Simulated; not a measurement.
What PBE and PBE0 cost for C10H18O4

C10H18O4 has 32 atoms, and is taken here with a charge of −1 and with spin multiplicity 2. A run at the PBE0-D4/def2-SVP level (286 basis functions) finished in 35 s, on 6 threads of an Intel Xeon at 2.5 GHz. Every run below took under a minute.

Neighbour distances: C–O 1.22 to 1.43 Å, C–C 1.52 to 1.55 Å, C–H 1.10 to 1.11 Å. Single points, computed with an electronic-structure code. Settings: def2-SVP (286 functions); unrestricted; no search from other starts. Each run used 6 threads of an Intel Xeon at 2.5 GHz.

Method   Energy (hartree)  Wall time  Notes
PBE-D4   −691.45654        20 s       started from an earlier run
PBE0-D4  −691.49726        35 s

No cost ratio is given, since the runs differ in settings. The highest filled level lies above zero in at least one run, where the extra charge is then held only by the finite basis.

The PBE0-D4 run was launched with:
    dft run in.yaml --threads 6 --pin off --events-out ev --progress --plain --max-ram 7833MiB

Times are wall-clock times, each measured once on a shared host, where other jobs can slow it. The times of the program are those of a development build of December 2026. The results hold for the settings shown, and need not be converged.
